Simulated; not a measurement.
# Na2Hf2Cd: results and run times by method

The system is a crystal of composition Na2Hf2Cd. A run at the r²SCAN level (5 atoms, 14×14×14 k mesh) needed 3.0 min, on 1 thread of an Arm Neoverse V2.

Cell: 5 atoms, space group I4/mmm, edges of 13.179 Å, angles of 166.3°, 166.3° and 19.5°, 25.81 Å³ per atom. Single points with forces and stress, computed with an electronic-structure code. Settings: a 14×14×14 k mesh; no spin polarisation. Each run used 1 thread of an Arm Neoverse V2.
- PBE (plane waves to 420 eV with PAW; also bands on a path, DOS, Bader charges, populations and fields on a grid): 4.8 min; no gap, pressure 0.0 GPa, largest force 0.003 eV/Å
- r²SCAN (plane waves to 500 eV with PAW): 3.0 min; no gap, pressure −0.8 GPa, largest force 0.134 eV/Å

No cost ratio is given, since the runs differ in settings.

The r²SCAN run was launched with `dft run input.yaml --threads 1 --pin off --max-ram 2560MiB --backend cpu --events-out ev --progress --plain --runs-dir out`.

Times are wall-clock times, each measured once on a shared host, where other jobs can slow it. The times of the program are those of a development build of December 2026. The results hold for the settings shown, and need not be converged.
